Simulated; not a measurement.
# How long does B3LYP take for CHNO?

CHNO has 4 atoms, and is taken here with a charge of +2 and with spin multiplicity 3, which need not be its ground state. A geometry optimisation at the B3LYP/def2-TZVPP level (107 basis functions) needed 11 s, on 4 threads of an AMD EPYC 7R43 (Zen 3). Every run below took under ten minutes.

Neighbour distances at the start: C–O 1.15 Å, C–N 1.27 Å, N–H 1.09 Å. Geometry optimisation, run with an electronic-structure code. Settings: cc-pVTZ; unrestricted. CCSD(T) (3 frozen orbitals) took 6.1 min on 4 threads of an AMD EPYC 7R43 (Zen 3). Result: energy −167.25588 hartree, correlation energy −0.50622 hartree.

⟨S²⟩ of the unrestricted determinant reaches 2.43, against 2.00 for a pure spin state.

Neighbour distances at the start: C–O 1.16 Å, C–N 1.21 Å, N–H 1.04 Å. Geometry optimisation, run with an electronic-structure code. Settings: def2-TZVPP (107 functions); unrestricted. B3LYP took 11 s on 4 threads of an AMD EPYC 7R43 (Zen 3). Result: energy −167.56782 hartree.

The B3LYP/def2-TZVPP run was launched with `dft run input.yaml --threads 4 --pin off --max-ram 12288MiB --backend cpu --events-out ev --progress --plain --runs-dir out`.

Each time is the wall time of a single run on a host shared with other jobs, which makes it rough. The times of the program are those of a development build of December 2026. Unless noted, its times include a search for a lower state from other starts. Results belong to these settings; their convergence is not shown here.
